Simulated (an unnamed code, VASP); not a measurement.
# The cost of calculations on Pt3Zn

The system is a crystal of composition Pt3Zn. A relaxation of cell and atoms at the r²SCAN-D4 level (4 atoms, 6×6×6 k mesh) finished in 6.5 min in VASP, with 1 MPI rank on an AMD EPYC (Zen 5).

Starting cell: 4 atoms, space group Fm-3m, edges of 4.370 Å, angles of 60°, 14.75 Å³ per atom. Relaxation of cell and atoms, run with VASP 6.6.1. Settings: plane waves to 550 eV with PAW (Pt, Zn); a 6×6×6 k mesh; no spin polarisation. r²SCAN-D4 took 6.5 min with 1 MPI rank on an AMD EPYC (Zen 5). Result: relaxed volume 14.93 Å³/atom, no gap.

The time of r²SCAN-D4 includes a first relaxation with PBE, which took 70 s.

Starting cell: 4 atoms, space group Fm-3m, edges of 4.469 Å, angles of 60°, 15.78 Å³ per atom. Relaxation of cell and atoms, run with the unnamed code. Settings: plane waves to 420 eV with PAW; a 6×6×6 k mesh; no spin polarisation. PBE result: relaxed volume 15.45 Å³/atom, no gap.

Each step of the r²SCAN-D4 run was launched with `mpirun -np 1 vasp_std > vasp.out`.

Each time is the wall time of a single run on a host shared with other jobs, which makes it rough. Results belong to these settings; their convergence is not shown here.
